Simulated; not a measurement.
# How long does CCSD(T) take for SiPHO2?

SiPHO2 (SMILES O1[Si]2=[PH]1O2) has 5 atoms, and is taken here as neutral and with spin multiplicity 1. A run at the CCSD(T)/def2-TZVPP level (160 basis functions) needed 45 s, on 1 thread of an Arm Neoverse V2. Every run below took under a minute.

Neighbour distances: Si–P 2.49 Å, P–O 1.69 Å, Si–O 1.72 Å, P–H 1.44 Å. Single points, computed with an electronic-structure code. Hardware for each run: 1 thread of an Arm Neoverse V2.
- PBE0 (def2-TZVPD, 175 functions; also forces): 6.0 s; energy −781.63786 hartree, HOMO–LUMO gap 5.36 eV, dipole 0.59 D
- CCSD(T) (def2-TZVPP, 160 functions; 12 frozen orbitals): 45 s; energy −780.89343 hartree, correlation energy −0.75665 hartree

No ratio is drawn from the two times, since the runs differ in settings.

Another geometry was used too. Neighbour distances: Si–P 2.48 Å, P–O 1.67 Å, Si–O 1.70 Å, P–H 1.43 Å. Single point, run with an electronic-structure code. Settings: def2-SVP (69 functions); no search from other starts. r²SCAN-D4 took 1.6 s on 1 thread of an Arm Neoverse V2. Result: energy −781.49386 hartree.

The CCSD(T)/def2-TZVPP run was launched with `dft run input.yaml --threads 1 --pin off --max-ram 2610MiB --events-out events.jsonl --progress --plain --runs-dir runs`.

Each time is the wall time of a single run on a host shared with other jobs, which makes it rough. The program was a development build of December 2026, and later builds may differ in speed. Unless noted, its times include a search for a lower state from other starts. The results hold for the settings shown, and need not be converged.
